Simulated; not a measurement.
Timings for InH: PBE, full CI and more

InH has 2 atoms, and is taken here with a charge of −1 and with spin multiplicity 4, which need not be its ground state. A run at the full CI/def2-TZVPD level (65 basis functions) finished in 9.6 min, on 1 thread of an Arm Neoverse V2.

Neighbour distances: In–H 1.89 Å. Single points, computed with an electronic-structure code. Settings: def2-TZVPD (65 functions); core potential. Each run used 1 thread of an Arm Neoverse V2.

Method    Energy (hartree)  Correlation energy (hartree)  Wall time  Notes
BLYP      −190.61218        –                             1.4 s      unrestricted
PBE       −190.66066        –                             1.1 s      unrestricted
r²SCAN    −190.73552        –                             2.5 s      unrestricted
HF        −189.73787        –                             0.36 s     unrestricted
B3LYP     −190.73009        –                             1.4 s      unrestricted
PBE0      −190.66062        –                             1.3 s      unrestricted
ωB97M-V   −190.59583        –                             6.5 s      unrestricted
B2PLYP    −190.37064        –                             2.6 s      9 frozen orbitals; unrestricted
RPA@PBE   −189.84602        −0.13202                      2.9 s      9 frozen orbitals; unrestricted
CCSD(T)   −189.80105        −0.06317                      2.4 s      9 frozen orbitals; unrestricted
CCSDT     −189.80174        −0.06386                      13 s       9 frozen orbitals; unrestricted; no search from other starts
CCSDT(Q)  −189.80180        −0.06392                      20 s       9 frozen orbitals; unrestricted
full CI   −189.80045        –                             9.6 min    9 frozen orbitals; restricted open-shell

No ratio to PBE is drawn for the higher levels, because of different settings or searches for a lower state. The highest filled level lies above zero in at least one run, where the extra charge is then held only by the finite basis. CCSDT(Q) lies 0.75 millihartree below CCSD(T).

The full CI run was launched with:
    dft run in.yaml --threads 1 --pin off --events-out ev --progress --plain --max-ram 2393MiB

Times are wall-clock times, each measured once on a host shared with other jobs, which makes it rough. The times of the program are those of a development build of December 2026. Unless noted, its times include a search for a lower state from other starts. The results hold for the settings shown, and need not be converged.
